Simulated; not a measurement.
# How long does CCSD(T) take for HSeO?

HSeO (SMILES [OH+]=[Se]) has 3 atoms, and is taken here with a charge of +1 and with spin multiplicity 1. A run at the CCSD(T)/def2-TZVPP level (93 basis functions) needed 19 s, on 2 threads of an AMD EPYC 7B13 (Zen 3).

Neighbour distances: Se–O 1.75 Å, O–H 0.96 Å. The geometry need not be a minimum. Single points with forces, run with an electronic-structure code. Settings: def2-TZVPP (93 functions). Each run used 2 threads of an AMD EPYC 7B13 (Zen 3).

| Method | Energy (hartree) | Correlation energy (hartree) | HOMO–LUMO gap (eV) | Wall time | Notes |
| --- | --- | --- | --- | --- | --- |
| PBE-D4 | −2476.57111 | – | – | 1.2 s |  |
| r²SCAN-D4 | −2476.94495 | – | – | 2.5 s |  |
| PBE0-D4 | −2476.63151 | – | 1.95 | 0.95 s |  |
| ωB97M-V | −2476.84472 | – | – | 4.9 s |  |
| CCSD(T) | −2475.44455 | −0.52353 | – | 19 s | 10 frozen orbitals |

With matching settings and hardware, r²SCAN-D4 took about 2.0 times as long as PBE-D4, ωB97M-V about 3.9 times and CCSD(T) about 15 times. No ratio to PBE-D4 is drawn for PBE0-D4, because of a very short run.

The CCSD(T) run was launched with `dft run in.yaml --threads 2 --pin off --events-out ev --progress --plain --max-ram 3481MiB`.

Times are wall-clock times, each measured once on a host shared with other jobs, which makes it rough. The times of the program are those of a development build of December 2026. Unless noted, its times include a search for a lower state from other starts. Results belong to these settings; their convergence is not shown here.
